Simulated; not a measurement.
# CH6GeSn at 3 levels of theory: results, times and hardware

CH6GeSn (SMILES [CH3][Sn][GeH3]) has 9 atoms, and is taken here as neutral and with spin multiplicity 1. A run at the CCSD(T)/def2-TZVP level (165 basis functions) needed 1.7 min, on 2 threads of an Intel Xeon at 2.5 GHz (Skylake/Cascade Lake). Every run below took under five minutes.

Neighbour distances: Sn–Ge 2.75 Å, Sn–C 2.25 Å, Ge–H 1.56 to 1.57 Å, C–H 1.11 Å. Single points, run with an electronic-structure code. Settings: core potential. Hardware for each run: 2 threads of an Intel Xeon at 2.5 GHz (Skylake/Cascade Lake).
- PBE0 (def2-TZVPD, 201 functions; also forces): 15 s; energy −2332.70570 hartree, HOMO–LUMO gap 3.22 eV, dipole 1.68 D
- CCSD(T) (def2-TZVP, 165 functions; 14 frozen orbitals): 1.7 min; energy −2330.86290 hartree, correlation energy −0.78954 hartree

No cost ratio is given, since the runs differ in settings.

Another geometry was used too. Neighbour distances: Sn–Ge 2.66 Å, Sn–C 2.24 Å, Ge–H 1.51 to 1.52 Å, C–H 1.09 Å. Single point, computed with an electronic-structure code. Settings: def2-SVP (102 functions); no search from other starts; core potential. r²SCAN-D4 took 3.6 s on 2 threads of an Intel Xeon at 2.5 GHz (Skylake/Cascade Lake). Result: energy −2332.74311 hartree.

The CCSD(T)/def2-TZVP run was launched with `dft run input.yaml --threads 2 --pin off --max-ram 4350MiB --events-out events.jsonl --progress --plain --runs-dir runs`.

Times are wall-clock times, each measured once on a shared host, where other jobs can slow it. The program was a development build of December 2026, and later builds may differ in speed. Unless noted, its times include a search for a lower state from other starts. The results hold for the settings shown, and need not be converged.
